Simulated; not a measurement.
# CH7GaO4: results and run times by method

CH7GaO4 (SMILES C[OH+][Ga-]([OH])([OH])[OH]) has 13 atoms, and is taken here as neutral and with spin multiplicity 3, which need not be its ground state. A run at the PBE0/def2-SVPD level (206 basis functions) finished in 68 s, on 2 threads of an Arm Neoverse V2. Every run below took under five minutes.

Neighbour distances: Ga–O 1.79 to 2.08 Å, C–O 1.42 Å, O–H 0.96 to 0.98 Å, C–H 1.10 Å. Single point, computed with an electronic-structure code. Settings: def2-SVPD (206 functions); unrestricted. PBE0 took 68 s on 2 threads of an Arm Neoverse V2. Result: energy −2266.84274 hartree.

Another geometry was used too. Neighbour distances: Ga–O 1.75 to 2.14 Å, C–O 1.42 Å, O–H 0.95 to 0.97 Å, C–H 1.09 Å. Single point, run with an electronic-structure code. Settings: def2-SVP (137 functions); unrestricted; no search from other starts. r²SCAN-D4 took 8.4 s on 2 threads of an Arm Neoverse V2. Result: energy −2267.24296 hartree.

The PBE0/def2-SVPD run was launched with `dft run input.yaml --threads 2 --pin off --max-ram 6090MiB --events-out events.jsonl --progress --plain --runs-dir runs`.

Each time is the wall time of a single run on a shared host, where other jobs can slow it. The times of the program are those of a development build of December 2026. Unless noted, its times include a search for a lower state from other starts. The results hold for the settings shown, and need not be converged.
